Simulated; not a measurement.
The cost of calculations on C2H3OS

C2H3OS has 7 atoms, and is taken here with a charge of +1 and with spin multiplicity 1. A run at the CCSD(T)/def2-TZVPP level (177 basis functions) finished in 36 s, on 2 threads of an Arm Neoverse V2. Every run below took under a minute.

Neighbour distances include: C–S 1.57 Å, C–O 1.31 Å, C–C 1.32 Å, S–H 1.37 Å. Single points, computed with an electronic-structure code. Settings: def2-TZVPP (177 functions). Hardware for each run: 2 threads of an Arm Neoverse V2.

Method     Energy (hartree)  Correlation energy (hartree)  HOMO–LUMO gap (eV)  Wall time  Notes
PBE-D4     −550.80606        –                             –                   1.6 s
r²SCAN-D4  −551.03575        –                             –                   3.4 s
B3LYP-D4   −551.17029        –                             –                   2.3 s
PBE0-D4    −550.83350        –                             4.56                2.2 s
ωB97M-V    −551.06705        –                             –                   7.0 s
CCSD(T)    −550.36736        −0.75986                      –                   36 s       8 frozen orbitals

With matching settings and hardware, r²SCAN-D4 took about 2.2 times as long as PBE-D4, ωB97M-V about 4.5 times and CCSD(T) about 23 times.

The CCSD(T) run was launched with:
    dft run in.yaml --threads 2 --pin off --events-out ev --progress --plain --max-ram 4352MiB

Times are wall-clock times, each measured once on a shared host, where other jobs can slow it. The program was a development build of December 2026, and later builds may differ in speed. Unless noted, its times include a search for a lower state from other starts. Results belong to these settings; their convergence is not shown here.
